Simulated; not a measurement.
C2H3BO at 6 levels of theory: results, times and hardware

C2H3BO has 7 atoms, and is taken here as neutral and with spin multiplicity 1. A run at the CCSD(T)/def2-TZVPP level (166 basis functions) took 27 s, on 2 threads of an Arm Neoverse V1. Every run below took under a minute.

Neighbour distances include: C–O 1.52 to 1.55 Å, B–O 1.49 Å, C–C 1.48 Å, B–C 1.46 to 1.81 Å. Single points, computed with an electronic-structure code. Settings: def2-TZVPP (166 functions). Each one ran with 2 threads of an Arm Neoverse V1.

Method     Energy (hartree)  Correlation energy (hartree)  HOMO–LUMO gap (eV)  Wall time  Notes
PBE-D4     −177.78126        –                             –                   1.4 s
r²SCAN-D4  −177.89321        –                             –                   2.8 s
B3LYP-D4   −177.99823        –                             –                   1.9 s
PBE0-D4    −177.78393        –                             6.62                1.9 s
ωB97M-V    −177.92511        –                             –                   6.5 s
CCSD(T)    −177.61883        −0.71292                      –                   27 s       4 frozen orbitals

With matching settings and hardware, r²SCAN-D4 took about 2.0 times as long as PBE-D4, ωB97M-V about 4.7 times and CCSD(T) about 19 times.

The CCSD(T) run was launched with:
    dft run in.yaml --threads 2 --pin off --events-out ev --progress --plain --max-ram 4352MiB

Times are wall-clock times, each measured once on a host shared with other jobs, which makes it rough. The program was a development build of December 2026, and later builds may differ in speed. Unless noted, its times include a search for a lower state from other starts. The results hold for the settings shown, and need not be converged.
